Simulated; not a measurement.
What PBE and r²SCAN cost for Mn3B2

The system is a crystal of composition Mn3B2. A run at the r²SCAN level (10 atoms, 6×6×10 k mesh) took 1.8 min, on 1 thread of an Intel Xeon 6975P-C (Granite Rapids). Every run below took under five minutes.

Cell: 10 atoms, space group P4/mbm, edges of 5.448, 5.448 and 2.950 Å, angles of 90°, 8.76 Å³ per atom. Single points with forces, stress and populations, computed with an electronic-structure code. Settings: a 6×6×10 k mesh; spin-polarised. Each one ran with 1 thread of an Intel Xeon 6975P-C (Granite Rapids).

Method  Basis        Gap (eV)  Pressure (GPa)  Largest force (eV/Å)  Net moment (μB)  Wall time  Notes
PBE     PAW, 420 eV  none      0.0             0.005                 8.24             2.3 min    started from an earlier run; also bands on a path, DOS, Bader charges and fields on a grid
r²SCAN  PAW, 500 eV  none      2.6             0.079                 11.07            1.8 min

No ratio is drawn from the two times, since the runs differ in settings.

The r²SCAN run was launched with:
    dft run input.yaml --threads 1 --pin off --max-ram 2560MiB --backend cpu --events-out ev --progress --plain --runs-dir out

Times are wall-clock times, each measured once on a host shared with other jobs, which makes it rough. The program was a development build of December 2026, and later builds may differ in speed. With spin, its times can include a search for a lower state. Some runs may not have reached the lowest state. The results hold for the settings shown, and need not be converged.
